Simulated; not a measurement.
# How long does r²SCAN take for CH4AlPSi?

CH4AlPSi has 8 atoms, and is taken here as neutral and with spin multiplicity 1. A run at the r²SCAN-D4/def2-SVP level (88 basis functions) finished in 1.3 s, on 1 thread of an Intel Xeon 6975P-C (Granite Rapids). Every run below took under ten seconds.

Neighbour distances include: Si–P 2.28 Å, Al–P 2.35 Å, Al–Si 2.55 Å, C–P 1.87 Å. Single points, run with an electronic-structure code. Each one ran with 1 thread of an Intel Xeon 6975P-C (Granite Rapids).

| Method | Basis | Energy (hartree) | Wall time | Notes |
| --- | --- | --- | --- | --- |
| r²SCAN-D4 | def2-SVP (88 functions) | −913.32170 | 1.3 s | no search from other starts |
| HF | STO-3G (36 functions) | −901.17356 | 0.16 s |  |

No cost ratio is given, since the runs differ in settings.

The r²SCAN-D4/def2-SVP run was launched with `dft run input.yaml --threads 1 --pin off --max-ram 2610MiB --events-out events.jsonl --progress --plain --runs-dir runs`.

Times are wall-clock times, each measured once on a shared host, where other jobs can slow it. The times of the program are those of a development build of December 2026. Unless noted, its times include a search for a lower state from other starts. The results hold for the settings shown, and need not be converged.
